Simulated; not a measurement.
Timings for ZnSi2NH6F: PBE, CCSD(T) and more

ZnSi2NH6F (SMILES [F][Zn][N]([SiH3])[SiH3]) has 11 atoms, and is taken here as neutral and with spin multiplicity 1. A run at the CCSD(T)/def2-TZVPP level (294 basis functions) finished in 96 s, on 4 threads of an Intel Xeon 6975P-C (Granite Rapids). Every run below took under five minutes.

Neighbour distances: Zn–F 1.74 Å, Zn–N 1.81 Å, Si–N 1.73 Å, Si–H 1.49 Å. Single points, computed with an electronic-structure code. Hardware for each run: 4 threads of an Intel Xeon 6975P-C (Granite Rapids).

Method     Basis                       Energy (hartree)  Correlation energy (hartree)  HOMO–LUMO gap (eV)  Dipole (D)  Wall time  Notes
LDA        def2-TZVPP (294 functions)  −2510.41236       –                             3.87                –           1.1 s
BLYP-D4    def2-TZVPP (294 functions)  −2516.81996       –                             3.97                –           1.7 s
B97M-V     def2-TZVPP (294 functions)  −2516.20313       –                             4.44                –           7.0 s
r²SCAN-D4  def2-TZVPP (294 functions)  −2516.61648       –                             4.57                1.45        3.4 s      also forces
HSE06-D4   def2-TZVPP (294 functions)  −2516.07839       –                             5.45                –           3.5 s
LC-ωPBE    def2-TZVPP (294 functions)  −2516.25738       –                             11.14               –           2.5 s
PBE0-D4    def2-TZVPP (294 functions)  −2516.10089       –                             6.22                –           3.3 s
PBE-QIDH   def2-TZVPP (294 functions)  −2515.66508       –                             –                   –           5.5 s      21 frozen orbitals
MP2        def2-QZVPP (534 functions)  −2514.61509       −1.31511                      –                   –           19 s       21 frozen orbitals
RPA@PBE    def2-TZVPP (294 functions)  −2514.96908       −1.84181                      –                   –           7.0 s      21 frozen orbitals
CCSD(T)    def2-TZVPP (294 functions)  −2514.48413       −1.25432                      –                   –           96 s       21 frozen orbitals

At the same numerical settings on the same kind of machine, PBE-QIDH/def2-TZVPP took about 5.0 times as long as LDA/def2-TZVPP, RPA@PBE/def2-TZVPP about 6.4 times and CCSD(T)/def2-TZVPP about 87 times. No ratio to LDA/def2-TZVPP is drawn for r²SCAN-D4/def2-TZVPP or MP2/def2-QZVPP, since the runs differ in settings.

Neighbour distances: Zn–F 1.74 Å, Zn–N 1.81 Å, Si–N 1.73 Å, Si–H 1.49 Å. The geometry need not be a minimum. Single points, run with an electronic-structure code.

Method   Basis                       Energy (hartree)  Correlation energy (hartree)  Wall time  Hardware                                            Notes
PBE-D4   def2-TZVPP (294 functions)  −2516.01911       –                             3.5 s      4 threads, AMD EPYC 7R13 (Zen 3)
MP2      def2-QZVPP (534 functions)  −2514.61509       −1.31510                      6.0 s      1 × NVIDIA H100 + 4 threads, AMD EPYC 7R13 (Zen 3)  21 frozen orbitals
CCSD(T)  def2-TZVPP (294 functions)  −2514.48413       −1.25432                      4.8 s      1 × NVIDIA H100 + 4 threads, AMD EPYC 7R13 (Zen 3)  21 frozen orbitals

No ratio to PBE-D4/def2-TZVPP is drawn for MP2/def2-QZVPP or CCSD(T)/def2-TZVPP, since the runs differ in hardware or settings.

Neighbour distances at the start: Zn–F 1.75 Å, Zn–N 1.82 Å, Si–N 1.72 to 1.73 Å, Si–H 1.49 Å. Geometry optimisation, run with an electronic-structure code. Settings: def2-TZVP (220 functions). PBE0-D4 took 27 s on one NVIDIA H100 GPU and 4 threads of an AMD EPYC 7R13 (Zen 3). Result: energy −2516.09911 hartree, dipole 1.51 D.

The CCSD(T)/def2-TZVPP (CPU) run was launched with:
    dft run in.yaml --threads 4 --pin off --events-out ev --progress --plain --max-ram 11315MiB

Times are wall-clock times, each measured once on a host shared with other jobs, which makes it rough. Other jobs may have used the GPU too. The times of the program are those of a development build of December 2026. Unless noted, its times include a search for a lower state from other starts. The results hold for the settings shown, and need not be converged.
